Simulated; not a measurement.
# The cost of calculations on BSiNH4IF

BSiNH4IF (SMILES NB(F)[SiH2]I) has 9 atoms, and is taken here as neutral and with spin multiplicity 1. A geometry optimisation at the PBE0-D4/def2-SVP level (106 basis functions) took 41 s, on 2 threads of an Intel Xeon 6975P-C (Granite Rapids). Every run below took under five minutes.

Neighbour distances at the start include: Si–I 2.50 Å, B–Si 1.87 Å, B–F 1.43 Å, B–N 1.51 Å. Geometry optimisations, run with an electronic-structure code. Settings: def2-SVP (106 functions); core potential.

| Method | Energy (hartree) | Dipole (D) | Wall time | Hardware |
| --- | --- | --- | --- | --- |
| BHLYP-D4 | −768.83555 | 3.31 | 75 s | 2 threads, Intel Xeon Platinum 8488C (Sapphire Rapids) |
| PBE0-D4 | −768.65928 | 3.22 | 41 s | 2 threads, Intel Xeon 6975P-C (Granite Rapids) |

No cost ratio is given, since the runs differ in hardware and settings.

The PBE0-D4 run was launched with `dft run input.yaml --threads 2 --pin off --max-ram 3072MiB --backend cpu --events-out ev --progress --plain --runs-dir out`.

Times are wall-clock times, each measured once on a shared host, where other jobs can slow it. The program was a development build of December 2026, and later builds may differ in speed. Unless noted, its times include a search for a lower state from other starts. The results hold for the settings shown, and need not be converged.
